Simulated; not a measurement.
# What HF and r²SCAN cost for C7H14O

C7H14O (SMILES CC1CCCCCO1) has 22 atoms, and is taken here as neutral and with spin multiplicity 1. A run at the r²SCAN-D4/def2-SVP level (182 basis functions) took 1.9 s, on 4 threads of an Intel Xeon Platinum 8488C (Sapphire Rapids).

Neighbour distances: C–O 1.41 Å, C–C 1.53 to 1.54 Å, C–H 1.09 to 1.11 Å. Single points, run with an electronic-structure code. Each run used 4 threads of an Intel Xeon Platinum 8488C (Sapphire Rapids).

| Method | Basis | Energy (hartree) | Wall time | Notes |
| --- | --- | --- | --- | --- |
| r²SCAN-D4 | def2-SVP (182 functions) | −349.92789 | 1.9 s | no search from other starts |
| HF | STO-3G (54 functions) | −343.88474 | 0.28 s |  |

No ratio is drawn from the two times, since the runs differ in settings.

The r²SCAN-D4/def2-SVP run was launched with `dft run input.yaml --threads 4 --pin off --max-ram 8700MiB --events-out events.jsonl --progress --plain --runs-dir runs`.

Each time is the wall time of a single run on a shared host, where other jobs can slow it. The program was a development build of December 2026, and later builds may differ in speed. Unless noted, its times include a search for a lower state from other starts. The results hold for the settings shown, and need not be converged.
